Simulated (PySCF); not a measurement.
# C7H9N5O at 3 levels of theory: results, times and hardware

C7H9N5O (SMILES Nc1ncnc2c1ncn2CCO) has 22 atoms, and is taken here as neutral and with spin multiplicity 1. An NMR calculation at the B3LYP/pcSseg-1 level (266 basis functions) needed 2.4 min in PySCF, on 1 thread of an AMD EPYC 9R14 (Zen 4).

Neighbour distances include: C–O 1.39 Å, C–N 1.30 to 1.44 Å, C–C 1.41 to 1.54 Å, O–H 0.98 Å. NMR calculations, run with PySCF 2.14.0 (with in-house routines). Settings: pcSseg-1 (266 functions); density fitting. Hardware for each run: 1 thread of an AMD EPYC 9R14 (Zen 4).

| Method | Mean C shielding (ppm) | Mean H shielding (ppm) | HOMO–LUMO gap (eV) | Wall time |
| --- | --- | --- | --- | --- |
| PBE | 61.5 | 26.04 | 3.97 | 2.5 min |
| B3LYP | 57.7 | 26.22 | 5.46 | 2.4 min |
| PBE0 | 63.9 | 26.08 | 5.86 | 97 s |

No ratio to PBE is drawn for B3LYP or PBE0, because of possibly different loads on the hosts. A busy host probably lengthened the runs of PBE, B3LYP and PBE0.

Each time is the wall time of a single run on a shared host, where other jobs can slow it. Results belong to these settings; their convergence is not shown here.
